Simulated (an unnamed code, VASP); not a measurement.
# What r²SCAN cost for Ru8Al14As6

The system is an interface cell of composition Ru8Al14As6. A relaxation of the atoms at the r²SCAN+rVV10 level (28 atoms, 10×8×1 k mesh) took 76 s in the unnamed code, on one NVIDIA H100 GPU and 2 threads of an AMD EPYC 7R13 (Zen 3).

Starting cell: 28 atoms, edges of 4.004, 5.663 and 31.273 Å, angles of 90°. Relaxation of the atoms, computed with the unnamed code. Settings: plane waves to 500 eV with PAW (an earlier set); a 10×8×1 k mesh; no spin polarisation. r²SCAN+rVV10 took 76 s on one NVIDIA H100 GPU and 2 threads of an AMD EPYC 7R13 (Zen 3). Result: no gap.

Another structure of this composition: 28 atoms, edges of 4.050, 5.728 and 31.449 Å, angles of 90°. Single point with forces and stress, computed with VASP 6.6.1. Settings: plane waves to 400 eV with PAW (Al, As, Ru_pv); a 5×4×1 k mesh; no spin polarisation; PBE. Result: no gap, largest force 0.055 eV/Å.

Each time is the wall time of a single run on a shared host, where other jobs can slow it. Other jobs may have used the GPU too. The unnamed code was a development build of December 2026, and later builds may differ in speed. The results hold for the settings shown, and need not be converged.
